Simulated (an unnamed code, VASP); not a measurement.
# How long does r²SCAN take for Cs2ZrI6?

The system is a crystal of composition Cs2ZrI6. A relaxation of cell and atoms at the r²SCAN+rVV10 level (9 atoms, 4×4×4 k mesh) needed 53 s in the unnamed code, on 4 threads of an Intel Xeon 6975P-C (Granite Rapids).

Starting cell: 9 atoms, space group Fm-3m, edges of 8.159 Å, angles of 60°, 42.67 Å³ per atom. Relaxation of cell and atoms, run with the unnamed code. Further output: fields on a grid. Settings: plane waves to 500 eV with PAW; a 4×4×4 k mesh; no spin polarisation. r²SCAN+rVV10 took 53 s on 4 threads of an Intel Xeon 6975P-C (Granite Rapids). Result: relaxed volume 43.43 Å³/atom, gap 2.01 eV.

Another cell: 9 atoms, space group Fm-3m, edges of 8.229 Å, angles of 60°, 43.79 Å³ per atom. Single point with forces and stress, run with VASP 6.6.1. Settings: plane waves to 520 eV with PAW (Cs_sv, I, Zr_sv); a 3×3×3 k mesh; no spin polarisation; PBE with 1 MPI rank on an Intel Xeon Platinum 8259CL (Cascade Lake). Result: gap 1.77 eV, pressure 1.5 GPa, largest force 0.300 eV/Å.

The r²SCAN+rVV10 run was launched with `dft run input.yaml --threads 4 --pin off --max-ram 4608MiB --backend cpu --events-out ev --progress --plain --runs-dir out`.

Times are wall-clock times, each measured once on a host shared with other jobs, which makes it rough. The unnamed code was a development build of December 2026, and later builds may differ in speed. Gaps are read on the k mesh, which can miss the band edges. Results belong to these settings; their convergence is not shown here.
